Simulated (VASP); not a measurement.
# What PBE and r²SCAN cost for Rb2Ge

The system is a crystal of composition Rb2Ge. A run at the r²SCAN level (6 atoms, 12×12×2 k mesh) took 42 min in VASP, with 1 MPI rank on an Intel Xeon.

Cell: 6 atoms, space group P-3m1, edges of 4.368, 4.368 and 19.721 Å, angles of 90°, 90° and 120°, 54.31 Å³ per atom. Single points with forces and stress, run with VASP 6.6.1. Settings: a 12×12×2 k mesh; no spin polarisation.

| Method | Basis | Gap (eV) | Pressure (GPa) | Largest force (eV/Å) | Wall time | Hardware | Notes |
| --- | --- | --- | --- | --- | --- | --- | --- |
| PBE | PAW (Ge_d, Rb_sv), 500 eV | none | 0.0 | 0.010 | 6.4 min | 1 MPI rank, AMD EPYC (Zen 5) |  |
| r²SCAN | PAW (Ge_d, Rb_sv), 550 eV | none | −0.3 | 0.106 | 42 min | 1 MPI rank, Intel Xeon | also fields on a grid |

No cost ratio is given, since the runs differ in hardware and settings. The time of r²SCAN includes a first step with PBE, which took 11 min.

Each step of the r²SCAN run was launched with `mpirun -np 1 vasp_std > vasp.out`.

Times are wall-clock times, each measured once on a shared host, where other jobs can slow it. The results hold for the settings shown, and need not be converged.
